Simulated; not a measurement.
# What PBE and r²SCAN cost for TiO2

The system is a crystal of composition TiO2 with a charge of −1 per cell. A run at the r²SCAN level (6 atoms, 8×8×6 k mesh) took 39 s, on 1 thread of an Arm Neoverse V1. Every run below took under a minute.

Cell: 6 atoms, space group C2/c, edges of 3.827, 3.827 and 5.472 Å, angles of 109.9°, 109.9° and 90°, 11.71 Å³ per atom. Single points with forces and stress, computed with an electronic-structure code. Settings: an 8×8×6 k mesh; no spin polarisation.

| Method | Basis | Gap (eV) | Largest force (eV/Å) | Wall time | Hardware |
| --- | --- | --- | --- | --- | --- |
| PBE | PAW, 420 eV | none | 0.208 | 30 s | 1 thread, Intel Xeon at 2.5 GHz (Skylake/Cascade Lake) |
| r²SCAN | PAW, 500 eV | none | 0.202 | 39 s | 1 thread, Arm Neoverse V1 |

No ratio is drawn from the two times, since the runs differ in hardware and settings.

The r²SCAN run was launched with `dft run input.yaml --threads 1 --pin off --max-ram 2560MiB --backend cpu --events-out ev --progress --plain --runs-dir out`.

Times are wall-clock times, each measured once on a host shared with other jobs, which makes it rough. The times of the program are those of a development build of December 2026. Results belong to these settings; their convergence is not shown here.
